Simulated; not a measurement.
# The cost of calculations on Si2H5OF3

Si2H5OF3 has 11 atoms, and is taken here as neutral and with spin multiplicity 1. A geometry optimisation at the B3LYP-D4/def2-SVP level (117 basis functions) needed 46 s, on 4 threads of an Arm Neoverse V1.

Neighbour distances at the start: Si–F 1.60 Å, Si–O 1.65 to 1.68 Å, Si–H 1.48 to 1.49 Å, H–H 0.72 Å. No bond of normal length joins Si2H3OF3 and H2, which come within 2.22 Å. Geometry optimisation, run with an electronic-structure code. Settings: def2-SVP (117 functions). B3LYP-D4 took 46 s on 4 threads of an Arm Neoverse V1. Result: energy −956.55960 hartree, dipole 2.27 D.

Neighbour distances at the start: Si–F 1.61 Å, Si–O 1.65 to 1.69 Å, Si–H 1.50 Å, H–H 0.72 Å. No bond of normal length joins Si2H3OF3 and H2, which come within 2.22 Å. Geometry optimisation, computed with an electronic-structure code. Settings: def2-SVP (117 functions). PBE took 38 s on 4 threads of an Arm Neoverse V2. Result: energy −955.82321 hartree, dipole 2.06 D.

The B3LYP-D4 run was launched with `dft run input.yaml --threads 4 --pin off --max-ram 5120MiB --backend cpu --events-out ev --progress --plain --runs-dir out`.

Each time is the wall time of a single run on a host shared with other jobs, which makes it rough. The times of the program are those of a development build of December 2026. Unless noted, its times include a search for a lower state from other starts. The results hold for the settings shown, and need not be converged.
